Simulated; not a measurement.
# How long does CCSD(T) take for CH6S2?

CH6S2 (SMILES CS.S) has 9 atoms, and is taken here as neutral and with spin multiplicity 1. A run at the CCSD(T)/def2-TZVPPD level (241 basis functions) took 19 s, on 4 threads of an Intel Xeon 6975P-C (Granite Rapids).

Neighbour distances: C–S 1.81 Å, S–H 1.34 to 1.35 Å, C–H 1.09 Å. No bond of normal length joins H2S and CH4S, which come within 2.60 Å. Single points, computed with an electronic-structure code. Each one ran with 4 threads of an Intel Xeon 6975P-C (Granite Rapids).

| Method | Basis | Energy (hartree) | Correlation energy (hartree) | HOMO–LUMO gap (eV) | Wall time | Notes |
| --- | --- | --- | --- | --- | --- | --- |
| BLYP-D4 | def2-TZVPPD (241 functions) | −838.11328 | – | – | 1.1 s |  |
| PBE-D4 | def2-TZVPPD (241 functions) | −837.73494 | – | – | 1.1 s |  |
| B97M-V | def2-TZVPPD (241 functions) | −837.93465 | – | – | 3.2 s |  |
| r²SCAN-D4 | def2-TZVPPD (241 functions) | −838.05395 | – | – | 1.7 s |  |
| HF | STO-3G (29 functions) | −827.20657 | – | – | 0.10 s |  |
| HSE06-D4 | def2-TZVPPD (241 functions) | −837.79151 | – | – | 1.4 s |  |
| PBE0-D4 | def2-TZVPPD (241 functions) | −837.80972 | – | 6.91 | 1.3 s |  |
| ωB97M-V | def2-TZVPPD (241 functions) | −838.05379 | – | – | 3.0 s |  |
| B2PLYP | def2-TZVPPD (241 functions) | −837.84011 | – | – | 2.3 s | 11 frozen orbitals |
| MP2 | def2-QZVPPD (419 functions) | −837.08887 | −0.60467 | – | 9.0 s | 11 frozen orbitals |
| CCSD(T) | def2-TZVPPD (241 functions) | −837.10574 | −0.64539 | – | 19 s | 11 frozen orbitals |

At the same numerical settings on the same kind of machine, ωB97M-V/def2-TZVPPD took about 2.6 times as long as PBE-D4/def2-TZVPPD, B2PLYP/def2-TZVPPD about 2.0 times and CCSD(T)/def2-TZVPPD about 16 times. No ratio to PBE-D4/def2-TZVPPD is drawn for MP2/def2-QZVPPD, since the runs differ in settings.

The CCSD(T)/def2-TZVPPD run was launched with `dft run in.yaml --threads 4 --pin off --events-out ev --progress --plain --max-ram 9574MiB`.

Each time is the wall time of a single run on a host shared with other jobs, which makes it rough. The times of the program are those of a development build of December 2026. Unless noted, its times include a search for a lower state from other starts. Results belong to these settings; their convergence is not shown here.
